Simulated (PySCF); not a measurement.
# Timings for C5H5NSi: PBE, PBE0 and more

C5H5NSi (SMILES C#CC1C[SiH]1C#N) has 12 atoms, and is taken here as neutral and with spin multiplicity 1. An NMR calculation at the PBE0/pcSseg-1 level (151 basis functions) took 13 s in PySCF, on 1 thread of an Arm Neoverse V2. Every run below took under a minute.

Neighbour distances include: Si–C 1.84 to 1.88 Å, C–N 1.16 Å, C–C 1.21 to 1.55 Å, Si–H 1.47 Å. NMR calculations, computed with PySCF 2.14.0 (with in-house routines). Settings: pcSseg-1 (151 functions); density fitting. Each one ran with 1 thread of an Arm Neoverse V2.
- BP86: 20 s; mean C shielding 122.8 ppm, mean H shielding 29.40 ppm, HOMO–LUMO gap 3.94 eV
- PBE: 20 s; mean C shielding 123.1 ppm, mean H shielding 29.34 ppm, HOMO–LUMO gap 3.93 eV
- LC-ωPBE: 22 s; mean C shielding 128.9 ppm, mean H shielding 29.53 ppm, HOMO–LUMO gap 10.57 eV
- PBE0: 13 s; mean C shielding 126.5 ppm, mean H shielding 29.40 ppm, HOMO–LUMO gap 5.85 eV
- WP04: 14 s; mean C shielding 117.3 ppm, mean H shielding 29.84 ppm, HOMO–LUMO gap 4.97 eV

With matching settings and hardware, PBE0 took about 0.68 times as long as PBE. A ratio under one can come from fewer iterations or a quieter host.

Times are wall-clock times, each measured once on a shared host, where other jobs can slow it. The results hold for the settings shown, and need not be converged.
